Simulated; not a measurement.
# How long does CCSDTQ take for GaSiH2?

GaSiH2 has 4 atoms, and is taken here as neutral and with spin multiplicity 4, which need not be its ground state. A run at the CCSDTQ/cc-pVDZ level (55 basis functions) needed 25 s, on one NVIDIA H100 GPU and 2 threads of an AMD EPYC 7R13 (Zen 3). Every run below took under a minute.

Neighbour distances: Ga–Si 2.53 Å, Si–H 1.50 Å. Single points, run with an electronic-structure code.

| Method | Basis | Energy (hartree) | Correlation energy (hartree) | Wall time | Hardware | Notes |
| --- | --- | --- | --- | --- | --- | --- |
| BLYP | cc-pVTZ (105 functions) | −2215.53490 | – | 3.0 s | 1 × NVIDIA H100 + 2 threads, AMD EPYC 7R13 (Zen 3) | unrestricted |
| PBE | cc-pVTZ (105 functions) | −2215.02535 | – | 4.6 s | 1 × NVIDIA H100 + 2 threads, AMD EPYC 7R13 (Zen 3) | unrestricted |
| r²SCAN | cc-pVTZ (105 functions) | −2215.43219 | – | 3.2 s | 1 × NVIDIA H100 + 2 threads, AMD EPYC 7R13 (Zen 3) | unrestricted |
| HF | cc-pVTZ (105 functions) | −2213.30401 | – | 8.0 s | 1 thread, AMD EPYC 7R13 (Zen 3) | unrestricted |
| B3LYP | cc-pVTZ (105 functions) | −2215.53928 | – | 1.8 s | 1 × NVIDIA H100 + 2 threads, AMD EPYC 7R13 (Zen 3) | unrestricted |
| PBE0 | cc-pVTZ (105 functions) | −2215.09339 | – | 2.4 s | 1 × NVIDIA H100 + 2 threads, AMD EPYC 7R13 (Zen 3) | unrestricted |
| ωB97M-V | cc-pVTZ (105 functions) | −2215.32811 | – | 4.7 s | 1 × NVIDIA H100 + 2 threads, AMD EPYC 7R13 (Zen 3) | unrestricted |
| B2PLYP | cc-pVTZ (105 functions) | −2214.92760 | – | 3.1 s | 1 × NVIDIA H100 + 2 threads, AMD EPYC 7R13 (Zen 3) | 19 frozen orbitals; unrestricted |
| RPA@PBE | cc-pVTZ (105 functions) | −2213.59245 | −0.32680 | 2.9 s | 1 × NVIDIA H100 + 2 threads, AMD EPYC 7R13 (Zen 3) | 19 frozen orbitals; unrestricted |
| CCSD(T) | cc-pVTZ (105 functions) | −2213.48375 | −0.17971 | 11 s | 1 × NVIDIA H100 + 2 threads, AMD EPYC 7R13 (Zen 3) | 19 frozen orbitals; unrestricted |
| CCSDT(Q) | cc-pVTZ (105 functions) | −2213.48573 | −0.18169 | 11 s | 1 × NVIDIA H100 + 2 threads, AMD EPYC 7R13 (Zen 3) | 19 frozen orbitals; unrestricted |
| CCSDTQ | cc-pVDZ (55 functions) | −2213.37447 | −0.16061 | 25 s | 1 × NVIDIA H100 + 2 threads, AMD EPYC 7R13 (Zen 3) | 19 frozen orbitals; restricted open-shell |

No ratio to PBE/cc-pVTZ is drawn for the higher levels, because of different settings or searches for a lower state. CCSDT(Q)/cc-pVTZ lies 1.98 millihartree below CCSD(T)/cc-pVTZ.

The CCSDTQ/cc-pVDZ run was launched with `dft run in.yaml --threads 2 --pin off --events-out ev --progress --plain --max-ram 15360MiB --backend cuda --devices 0, --max-vram 18GiB`.

Times are wall-clock times, each measured once on a host shared with other jobs, which makes it rough. Other jobs may have used the GPU too. The program was a development build of December 2026, and later builds may differ in speed. Unless noted, its times include a search for a lower state from other starts. Results belong to these settings; their convergence is not shown here.
